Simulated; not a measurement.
# What PBE and HSE06 cost for Zn2SeO

The system is a crystal of composition Zn2SeO. A run at the HSE06 level (4 atoms, 4×4×2 k mesh) took 25 s, on 4 threads of an Arm Neoverse N1. Every run below took under a minute.

Cell: 4 atoms, space group P-4m2, edges of 3.670, 3.670 and 4.907 Å, angles of 90°, 16.53 Å³ per atom. Single points with forces and stress, run with an electronic-structure code. Settings: no spin polarisation.

| Method | Basis | k mesh | Gap (eV) | Pressure (GPa) | Largest force (eV/Å) | Wall time | Hardware | Notes |
| --- | --- | --- | --- | --- | --- | --- | --- | --- |
| PBE | PAW, 420 eV | 8×8×6 | none | 3.6 | 0.027 | 6.8 s | 2 threads, Arm Neoverse V2 | also bands on a path |
| r²SCAN | PAW, 500 eV | 6×6×4 | 0.27 | 0.0 | 0.002 | 7.4 s | 4 threads, Arm Neoverse N1 |  |
| HSE06 | PAW, 420 eV | 4×4×2 | 0.83 | 1.6 | 0.046 | 25 s | 4 threads, Arm Neoverse N1 | also fields on a grid |

No ratio to PBE is drawn for r²SCAN or HSE06, since the runs differ in hardware and settings.

The HSE06 run was launched with `dft run input.yaml --threads 4 --pin off --max-ram 3686MiB --backend cpu --events-out ev --progress --plain --runs-dir out`.

Each time is the wall time of a single run on a shared host, where other jobs can slow it. The times of the program are those of a development build of December 2026. Gaps are read on the k mesh, which can miss the band edges. Results belong to these settings; their convergence is not shown here.
